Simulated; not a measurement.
# How long does r²SCAN take for Zr3Cu?

The system is a crystal of composition Zr3Cu. A run at the r²SCAN level (4 atoms, 14×14×6 k mesh) finished in 64 s, on 1 thread of an Intel Xeon 6975P-C (Granite Rapids). Every run below took under five minutes.

Cell: 4 atoms, space group P4/mmm, edges of 3.196, 3.196 and 7.973 Å, angles of 90°, 20.36 Å³ per atom. Single points with forces, stress, bands on a path, DOS, Bader charges, populations and fields on a grid, computed with an electronic-structure code. Settings: a 14×14×6 k mesh; no spin polarisation. Each one ran with 1 thread of an Intel Xeon 6975P-C (Granite Rapids).

| Method | Basis | Gap (eV) | Pressure (GPa) | Largest force (eV/Å) | Wall time |
| --- | --- | --- | --- | --- | --- |
| PBE | PAW, 420 eV | none | 0.0 | 0.001 | 40 s |
| r²SCAN | PAW, 500 eV | none | −0.6 | 0.133 | 64 s |

No ratio is drawn from the two times, since the runs differ in settings.

The r²SCAN run was launched with `dft run input.yaml --threads 1 --pin off --max-ram 2560MiB --backend cpu --events-out ev --progress --plain --runs-dir out`.

Times are wall-clock times, each measured once on a host shared with other jobs, which makes it rough. The program was a development build of December 2026, and later builds may differ in speed. Results belong to these settings; their convergence is not shown here.
